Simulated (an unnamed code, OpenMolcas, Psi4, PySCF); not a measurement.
# Timings for C4H11P: PBE, CCSD(T) and more

C4H11P has 16 atoms, and is taken here with a charge of +1 and with spin multiplicity 2. A run at the CCSD(T)/def2-SVP level (129 basis functions) finished in 27 s in the unnamed code, on 8 threads of an Arm Neoverse V2.

Neighbour distances: C–P 1.87 Å, C–C 1.54 to 1.55 Å, P–H 1.42 Å, C–H 1.10 to 1.11 Å. Single points, computed with the unnamed code. Settings: def2-SVP (129 functions); unrestricted. Hardware for each run: 8 threads of an Arm Neoverse V2.

| Method | Energy (hartree) | Correlation energy (hartree) | Wall time | Notes |
| --- | --- | --- | --- | --- |
| PBE | −499.46921 | – | 1.3 s |  |
| SVWN5 | −497.07554 | – | 0.70 s |  |
| r²SCAN | −499.73443 | – | 3.3 s |  |
| HF | −498.11323 | – | 0.76 s |  |
| B3LYP | −499.88297 | – | 1.8 s |  |
| PBE0-D4 | −499.54761 | – | 1.7 s |  |
| ωB97M-V | −499.72353 | – | 6.6 s |  |
| B2PLYP | −499.52832 | – | 3.0 s | 9 frozen orbitals |
| MP2 | −498.79576 | −0.68253 | 0.88 s | 9 frozen orbitals |
| RPA@PBE | −499.25836 | −1.19078 | 3.3 s | 9 frozen orbitals |
| CCSD(T) | −498.89394 | −0.78071 | 27 s | 9 frozen orbitals |

No ratio to PBE is drawn for the higher levels, because of different settings or searches for a lower state. MP2 gives 87 % of the correlation energy of CCSD(T).

Another geometry was used too. Neighbour distances: C–P 1.87 Å, C–C 1.52 to 1.53 Å, P–H 1.42 Å, C–H 1.09 to 1.10 Å. Single points, run with Psi4 1.11. Settings: 6-31G* (96 functions); unrestricted.

| Method | Energy (hartree) | Correlation energy (hartree) | Hardware | Notes |
| --- | --- | --- | --- | --- |
| PBE | −499.64126 | – | 1 thread, Intel Xeon Platinum 8488C (Sapphire Rapids) | also forces |
| r²SCAN | −499.90358 | – | 1 thread, Intel Xeon Platinum 8488C (Sapphire Rapids) | also forces |
| HF | −498.27735 | – | 1 thread, Intel Xeon Platinum 8488C (Sapphire Rapids) | also forces |
| HSE06 | −499.73687 | – | 1 thread, Intel Xeon Platinum 8488C (Sapphire Rapids) | also forces |
| DSD-PBEP86 | −499.31625 | – | 1 thread, Intel Xeon Platinum 8259CL (Cascade Lake) | 9 frozen orbitals; density fitting for correlation |
| MP2 | −498.88987 | −0.61252 | 1 thread, Intel Xeon Platinum 8488C (Sapphire Rapids) | 9 frozen orbitals |
| MP3 | −498.94517 | −0.66782 | 1 thread, Intel Xeon Platinum 8259CL (Cascade Lake) | 9 frozen orbitals |
| CCSD | −498.95987 | −0.68252 | 1 thread, Intel Xeon Platinum 8488C (Sapphire Rapids) | 9 frozen orbitals |

MP2 gives 90 % of the correlation energy of CCSD.

The geometry is the same as just above. Single points, computed with OpenMolcas 26.06. Settings: 6-31G* (96 functions); unrestricted. Each one ran with 1 thread of an Arm Neoverse V2.

| Method | Energy (hartree) |
| --- | --- |
| PBE | −499.64126 |
| r²SCAN | −499.90355 |
| HF | −498.27735 |
| B3LYP | −500.05683 |

The geometry is the same as just above. Single points, run with PySCF 2.14.0. Settings: 6-31G* (96 functions); unrestricted. Each one ran with 1 thread of an Arm Neoverse V1.

| Method | Energy (hartree) | Notes |
| --- | --- | --- |
| B3LYP | −500.05683 |  |
| B2PLYP | −499.67760 | 9 frozen orbitals |

The CCSD(T)/def2-SVP run was launched with `dft run input.yaml --threads 8 --pin off --max-ram 17400MiB --events-out events.jsonl --progress --plain --runs-dir runs`.

Each time is the wall time of a single run on a host shared with other jobs, which makes it rough. The times of the unnamed code are those of a development build of December 2026. Unless noted, its times include a search for a lower state from other starts. The results hold for the settings shown, and need not be converged.
